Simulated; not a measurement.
# La16O23F at 3 levels of theory: results, times and hardware

The system is a supercell of composition La16O23F. A run at the HSE06 level (40 atoms, 1×1×1 shifted k mesh) took 6.6 min, on 8 threads of an Arm Neoverse V1, building on an earlier run. Every run below took under ten minutes.

Cell: 40 atoms, edges of 7.881, 7.881 and 12.376 Å, angles of 90°, 90° and 120°, 16.64 Å³ per atom. Single points with forces, computed with an electronic-structure code. Settings: a 1×1×1 shifted k mesh; spin-polarised; total moment held. Hardware for each run: 8 threads of an Arm Neoverse V1.

| Method | Basis | Gap (eV) | Largest force (eV/Å) | Net moment (μB) | Wall time | Notes |
| --- | --- | --- | --- | --- | --- | --- |
| PBE | PAW (an earlier set), 550 eV | 0.39 | 0.024 | 1.00 | 34 s |  |
| r²SCAN | PAW (an earlier set), 500 eV | 0.48 | 0.083 | 1.00 | 49 s |  |
| HSE06 | PAW (an earlier set), 420 eV | 0.95 | 0.332 | 1.00 | 6.6 min | started from an earlier run; also populations, field gradients and analysis of states |

No ratio to PBE is drawn for r²SCAN or HSE06, since the runs differ in settings. At one k point in this cell, the results of HSE06 may be off.

The HSE06 run was launched with `dft run input.yaml --threads 8 --pin off --max-ram 18841MiB --backend cpu --events-out ev --progress --plain --runs-dir out`.

Times are wall-clock times, each measured once on a shared host, where other jobs can slow it. The times of the program are those of a development build of December 2026. With spin, its times can include a search for a lower state. Gaps lie between the cell's highest filled and lowest empty level on the k mesh. The 1×1×1 mesh is coarse, and a denser one would cost more. Results belong to these settings; their convergence is not shown here.
